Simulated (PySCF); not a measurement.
# What BP86 and PBE0 cost for C6H10O2

C6H10O2 (SMILES C=COC(=O)CCC) has 18 atoms, and is taken here as neutral and with spin multiplicity 1. An NMR calculation at the PBE0/pcSseg-1 level (186 basis functions) needed 24 s in PySCF, on 1 thread of an Arm Neoverse V1. Every run below took under a minute.

Neighbour distances: C–O 1.20 to 1.38 Å, C–C 1.32 to 1.53 Å, C–H 1.07 to 1.09 Å. NMR calculations with field gradients, computed with PySCF 2.14.0 (with in-house routines). Settings: density fitting.

| Method | Basis | Mean C shielding (ppm) | Mean H shielding (ppm) | HOMO–LUMO gap (eV) | Wall time | Hardware | Notes |
| --- | --- | --- | --- | --- | --- | --- | --- |
| BP86 | 6-31G (92 functions) | 119.5 | 29.79 | 4.77 | 8.7 s | 1 thread, Arm Neoverse V2 | continuum solvent, methanol; also a triplet excitation |
| PW91 | pcSseg-1 (186 functions) | 98.1 | 28.77 | 4.83 | 41 s | 1 thread, Arm Neoverse V1 | also a triplet excitation |
| PBE0 | pcSseg-1 (186 functions) | 103.0 | 28.83 | 7.09 | 24 s | 1 thread, Arm Neoverse V1 |  |

No ratio to BP86/6-31G is drawn for PBE0/pcSseg-1, since the runs differ in hardware and settings.

Times are wall-clock times, each measured once on a shared host, where other jobs can slow it. Results belong to these settings; their convergence is not shown here.
